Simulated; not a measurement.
# The cost of calculations on CH5ISnZn

CH5ISnZn has 9 atoms, and is taken here as neutral and with spin multiplicity 1. A run at the r²SCAN-D4/def2-SVP level (122 basis functions) took 3.3 s, on 2 threads of an Arm Neoverse V1. Every run below took under a minute.

Neighbour distances include: Sn–I 3.13 Å, Zn–I 2.50 Å, Zn–Sn 2.87 Å, Sn–C 2.23 Å. Single points, computed with an electronic-structure code. Each one ran with 2 threads of an Arm Neoverse V1.
- r²SCAN-D4 (def2-SVP, 122 functions; no search from other starts; core potential): 3.3 s; energy −2332.40163 hartree
- HF (STO-3G, 82 functions): 20 s; energy −14611.53706 hartree

No ratio is drawn from the two times, since the runs differ in settings.

The r²SCAN-D4/def2-SVP run was launched with `dft run input.yaml --threads 2 --pin off --max-ram 4350MiB --events-out events.jsonl --progress --plain --runs-dir runs`.

Each time is the wall time of a single run on a shared host, where other jobs can slow it. The program was a development build of December 2026, and later builds may differ in speed. Unless noted, its times include a search for a lower state from other starts. Results belong to these settings; their convergence is not shown here.
